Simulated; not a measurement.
# The cost of calculations on ZrH2

The system is a crystal of composition ZrH2. A run at the r²SCAN level (3 atoms, 18×18×18 k mesh) took 68 s, on 1 thread of an Intel Xeon Platinum 8259CL (Cascade Lake). Every run below took under five minutes.

Cell: 3 atoms, space group I4/mmm, edges of 3.335 Å, angles of 116°, 116° and 97.1°, 9.20 Å³ per atom. Single points with forces, stress, bands on a path, DOS, Bader charges and populations, run with an electronic-structure code. Settings: an 18×18×18 k mesh; no spin polarisation. Hardware for each run: 1 thread of an Intel Xeon Platinum 8259CL (Cascade Lake).

| Method | Basis | Gap (eV) | Pressure (GPa) | Wall time | Notes |
| --- | --- | --- | --- | --- | --- |
| PBE | PAW, 420 eV | none | 0.0 | 50 s | also fields on a grid |
| r²SCAN | PAW, 500 eV | none | −0.7 | 68 s |  |

No cost ratio is given, since the runs differ in settings.

The r²SCAN run was launched with `dft run input.yaml --threads 1 --pin off --max-ram 2560MiB --backend cpu --events-out ev --progress --plain --runs-dir out`.

Each time is the wall time of a single run on a shared host, where other jobs can slow it. The times of the program are those of a development build of December 2026. Results belong to these settings; their convergence is not shown here.
